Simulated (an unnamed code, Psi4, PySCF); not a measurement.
How long does CCSD(T) take for CuNH3Cl?

CuNH3Cl (SMILES [NH3+][Cu-][Cl]) has 6 atoms, and is taken here as neutral and with spin multiplicity 1. A run at the CCSD(T)/def2-TZVPP level (179 basis functions) needed 26 s in the unnamed code, on 4 threads of an Arm Neoverse V2.

Neighbour distances: Cu–Cl 2.08 Å, Cu–N 1.94 Å, N–H 1.02 Å. Single points, run with the unnamed code. Each one ran with 4 threads of an Arm Neoverse V2.

Method     Basis                       Energy (hartree)  Correlation energy (hartree)  HOMO–LUMO gap (eV)  Dipole (D)  Wall time  Notes
LDA        def2-TZVPP (179 functions)  −2152.70945       –                             3.58                –           0.70 s
BLYP-D4    def2-TZVPP (179 functions)  −2157.50137       –                             3.31                –           1.2 s
B97M-V     def2-TZVPP (179 functions)  −2156.95129       –                             3.90                –           4.7 s
r²SCAN-D4  def2-TZVPP (179 functions)  −2157.34722       –                             4.20                8.72        2.7 s      also forces
HSE06-D4   def2-TZVPP (179 functions)  −2156.94553       –                             4.99                –           1.8 s
PBE0-D4    def2-TZVPP (179 functions)  −2156.95954       –                             5.76                –           1.5 s
ωB97X-V    def2-TZVPP (179 functions)  −2157.17014       –                             10.00               –           4.2 s
B2PLYP     def2-TZVPP (179 functions)  −2156.96845       –                             –                   –           2.5 s      15 frozen orbitals
MP2        def2-QZVPP (317 functions)  −2155.83315       −1.02174                      –                   –           6.5 s      15 frozen orbitals
RPA@PBE    def2-TZVPP (179 functions)  −2156.01567       −1.32575                      –                   –           4.9 s      15 frozen orbitals
CCSD(T)    def2-TZVPP (179 functions)  −2155.69690       −0.94204                      –                   –           26 s       15 frozen orbitals

On like hardware and at like settings, B2PLYP/def2-TZVPP took about 2.0 times as long as BLYP-D4/def2-TZVPP, RPA@PBE/def2-TZVPP about 3.9 times and CCSD(T)/def2-TZVPP about 20 times. No ratio to BLYP-D4/def2-TZVPP is drawn for r²SCAN-D4/def2-TZVPP or MP2/def2-QZVPP, since the runs differ in settings.

Neighbour distances at the start: Cu–Cl 2.09 Å, Cu–N 1.93 Å, N–H 1.03 Å. Geometry optimisations, run with the unnamed code.

Method     Basis                       Energy (hartree)  Dipole (D)  Wall time  Hardware                                                 Notes
LDA        def2-SVP (78 functions)     −2152.21293       8.43        10 s       2 threads, Intel Xeon at 2.5 GHz (Skylake/Cascade Lake)
r²SCAN-D4  def2-TZVPP (179 functions)  −2157.34737       8.65        32 s       4 threads, Arm Neoverse N1
HF         def2-SVP (78 functions)     −2154.30050       10.21       11 s       2 threads, Intel Xeon at 2.5 GHz (Skylake/Cascade Lake)
B3LYP-D4   def2-TZVPP (179 functions)  −2157.49380       8.83        28 s       4 threads, Arm Neoverse N1
B2PLYP     def2-TZVPP (179 functions)  −2156.96846       –           52 s       4 threads, Arm Neoverse V2                               15 frozen orbitals

No ratio to LDA/def2-SVP is drawn for r²SCAN-D4/def2-TZVPP, B3LYP-D4/def2-TZVPP or B2PLYP/def2-TZVPP, since the runs differ in hardware and settings.

Neighbour distances: Cu–Cl 2.08 Å, Cu–N 1.94 Å, N–H 1.02 Å. Single points, run with PySCF 2.14.0. Settings: def2-TZVPP (179 functions). Each run used 1 thread of an Arm Neoverse V1.

Method     Energy (hartree)  Correlation energy (hartree)  HOMO–LUMO gap (eV)  Dipole (D)  Notes
PBE-D4     −2156.92381       –                             3.44                8.46
r²SCAN-D4  −2157.34720       –                             4.20                8.72
ωB97M-V    −2157.27746       –                             9.49                8.96        density fitting with def2-universal-jkfit
B2PLYP     −2157.07453       –                             –                   –           11 frozen orbitals
MP2        −2156.05850       −1.30361                      –                   –           11 frozen orbitals

No ratio to PBE-D4 is drawn for the higher levels, since the runs differ in settings.

Neighbour distances: Cu–Cl 2.08 Å, Cu–N 1.94 Å, N–H 1.02 Å. Single points, computed with Psi4 1.11. Settings: density fitting. Each one ran with 2 threads of an Intel Xeon at 2.5 GHz (Skylake/Cascade Lake).

Method    Basis                       Energy (hartree)  Correlation energy (hartree)  HOMO–LUMO gap (eV)  Dipole (D)  Notes
PBE-D4    def2-TZVPP (179 functions)  −2156.92389       –                             3.44                8.46
B3LYP-D4  def2-TZVPP (179 functions)  −2157.49377       –                             5.17                8.77
MP2       def2-QZVPP (317 functions)  −2156.18218       −1.37089                      –                   –           11 frozen orbitals; density fitting for correlation
CCSD(T)   def2-TZVPP (179 functions)  −2156.00482       −1.25007                      –                   –           11 frozen orbitals; density fitting for correlation

No ratio to PBE-D4/def2-TZVPP is drawn for B3LYP-D4/def2-TZVPP, MP2/def2-QZVPP or CCSD(T)/def2-TZVPP, since the runs differ in settings.

The CCSD(T)/def2-TZVPP (unnamed code) run was launched with:
    dft run in.yaml --threads 4 --pin off --events-out ev --progress --plain --max-ram 10444MiB

Each time is the wall time of a single run on a shared host, where other jobs can slow it. The unnamed code was a development build of December 2026, and later builds may differ in speed. Unless noted, its times include a search for a lower state from other starts. The results hold for the settings shown, and need not be converged.
